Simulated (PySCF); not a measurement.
Timings for C4H11As: PBE and PBE0

C4H11As (SMILES CCC(C)[AsH2]) has 16 atoms, and is taken here as neutral and with spin multiplicity 1. An NMR calculation at the PBE0/pcSseg-1 level (164 basis functions) needed 19 s in PySCF, on 1 thread of an Arm Neoverse V1. Every run below took under a minute.

Neighbour distances: C–As 2.00 Å, C–C 1.53 Å, As–H 1.50 Å, C–H 1.09 to 1.10 Å. NMR calculations, computed with PySCF 2.14.0 (with in-house routines). Settings: density fitting. Hardware for each run: 1 thread of an Arm Neoverse V1.

Method  Basis                      Mean C shielding (ppm)  Mean H shielding (ppm)  HOMO–LUMO gap (eV)  Wall time  Notes
PBE     def2-TZVP (238 functions)  154.6                   30.13                   5.54                54 s       also fields on a grid
PBE0    pcSseg-1 (164 functions)   158.4                   30.07                   7.62                19 s       also field gradients

No ratio is drawn from the two times, since the runs differ in settings.

Times are wall-clock times, each measured once on a shared host, where other jobs can slow it. Results belong to these settings; their convergence is not shown here.
